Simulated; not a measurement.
# How long does r²SCAN take for LaMn3N4?

The system is a periodic cell of composition LaMn3N4. A run at the r²SCAN level (8 atoms, 8×8×8 k mesh) finished in 4.2 min, on 1 thread of an AMD EPYC 9R45 (Zen 5). Every run below took under five minutes.

Cell: 8 atoms, edges of 4.685, 4.685 and 4.617 Å, angles of 90°, 12.67 Å³ per atom. Single points with forces, stress, bands on a path, DOS, Bader charges, populations and fields on a grid, run with an electronic-structure code. Settings: an 8×8×8 k mesh; spin-polarised. Each one ran with 1 thread of an AMD EPYC 9R45 (Zen 5).
- PBE (plane waves to 420 eV with PAW; started from an earlier run): 2.1 min; no gap, pressure 0.0 GPa, largest force 0.001 eV/Å, net moment 1.96 μB
- r²SCAN (plane waves to 500 eV with PAW): 4.2 min; no gap, pressure 4.8 GPa, largest force 0.859 eV/Å, net moment 2.02 μB

No ratio is drawn from the two times, since the runs differ in settings.

The r²SCAN run was launched with `dft run input.yaml --threads 1 --pin off --max-ram 2560MiB --backend cpu --events-out ev --progress --plain --runs-dir out`.

Times are wall-clock times, each measured once on a host shared with other jobs, which makes it rough. The program was a development build of December 2026, and later builds may differ in speed. With spin, its times can include a search for a lower state. Some runs may not have reached the lowest state. Results belong to these settings; their convergence is not shown here.
